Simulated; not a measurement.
# The cost of calculations on Ir2O3

Ir2O3 has 5 atoms, and is taken here as neutral and with spin multiplicity 1. A run at the RPA@PBE/def2-TZVP level (173 basis functions) finished in 19 s, on 4 threads of an Arm Neoverse V1, building on an earlier run. Every run below took under a minute.

Neighbour distances: Ir–Ir 2.47 Å, Ir–O 1.85 to 2.01 Å, O–O 1.38 Å. Single points, run with an electronic-structure code. Settings: def2-TZVP (173 functions); no search from other starts; core potential; started from an earlier run. Each run used 4 threads of an Arm Neoverse V1.

| Method | Energy (hartree) | Correlation energy (hartree) | HOMO–LUMO gap (eV) | Dipole (D) | Wall time | Notes |
| --- | --- | --- | --- | --- | --- | --- |
| LDA | −432.48686 | – | 0.28 | – | 1.2 s |  |
| PBE-D4 | −434.22861 | – | 0.34 | 2.97 | 2.4 s | also forces |
| r²SCAN-D4 | −434.30295 | – | 0.55 | – | 4.6 s |  |
| HSE06-D4 | −433.99753 | – | 1.22 | – | 3.2 s |  |
| PBE0-D4 | −434.00459 | – | 1.95 | – | 4.9 s |  |
| B2PLYP | −433.76892 | – | – | – | 8.5 s | 3 frozen orbitals |
| RPA@PBE | −433.52572 | −2.47299 | – | – | 19 s | 3 frozen orbitals |

No ratio to PBE-D4 is drawn for the higher levels, since the runs differ in settings.

The RPA@PBE run was launched with `dft run in.yaml --threads 4 --pin off --events-out ev --progress --plain --max-ram 4787MiB`.

Times are wall-clock times, each measured once on a shared host, where other jobs can slow it. The times of the program are those of a development build of December 2026. Results belong to these settings; their convergence is not shown here.
